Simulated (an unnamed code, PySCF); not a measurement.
# What r²SCAN and CCSD(T) cost for C5H5ClN2

C5H5ClN2 (SMILES Nc1cccnc1Cl) has 13 atoms, and is taken here as neutral and with spin multiplicity 1. A run at the CCSD(T)/def2-SVP level (141 basis functions) finished in 58 s in the unnamed code, on 2 threads of an Arm Neoverse V1.

Neighbour distances include: C–Cl 1.77 Å, C–N 1.31 to 1.37 Å, C–C 1.39 to 1.42 Å, N–H 1.01 Å. Single points, computed with the unnamed code. Hardware for each run: 2 threads of an Arm Neoverse V1.
- MP2 (def2-TZVPP, 329 functions; 12 frozen orbitals): 20 s; energy −762.14817 hartree, correlation energy −1.38310 hartree
- CCSD(T) (def2-SVP, 141 functions; 12 frozen orbitals): 58 s; energy −761.46985 hartree, correlation energy −1.20024 hartree

No cost ratio is given, since the runs differ in settings.

Another geometry was used too. Neighbour distances include: C–Cl 1.75 Å, C–N 1.30 to 1.37 Å, C–C 1.39 to 1.42 Å, N–H 1.01 Å. NMR calculation with field gradients and fields on a grid, computed with PySCF 2.14.0 (with in-house routines). Settings: pcSseg-1 (168 functions); density fitting; continuum solvent, chloroform; WP04. Result: mean C shielding 34.5 ppm, mean H shielding 25.59 ppm, HOMO–LUMO gap 4.58 eV.

Another geometry was used too. Neighbour distances include: C–Cl 1.73 Å, C–N 1.31 to 1.36 Å, C–C 1.38 to 1.41 Å, N–H 1.01 Å. Single point, run with the unnamed code. Settings: def2-SVP (141 functions); no search from other starts. r²SCAN-D4 took 3.9 s on 2 threads of an Arm Neoverse V1. Result: energy −762.68582 hartree, HOMO–LUMO gap 3.98 eV.

The CCSD(T)/def2-SVP run was launched with `dft run input.yaml --threads 2 --pin off --max-ram 5220MiB --events-out events.jsonl --progress --plain --runs-dir runs`.

Each time is the wall time of a single run on a shared host, where other jobs can slow it. The unnamed code was a development build of December 2026, and later builds may differ in speed. Unless noted, its times include a search for a lower state from other starts. Results belong to these settings; their convergence is not shown here.
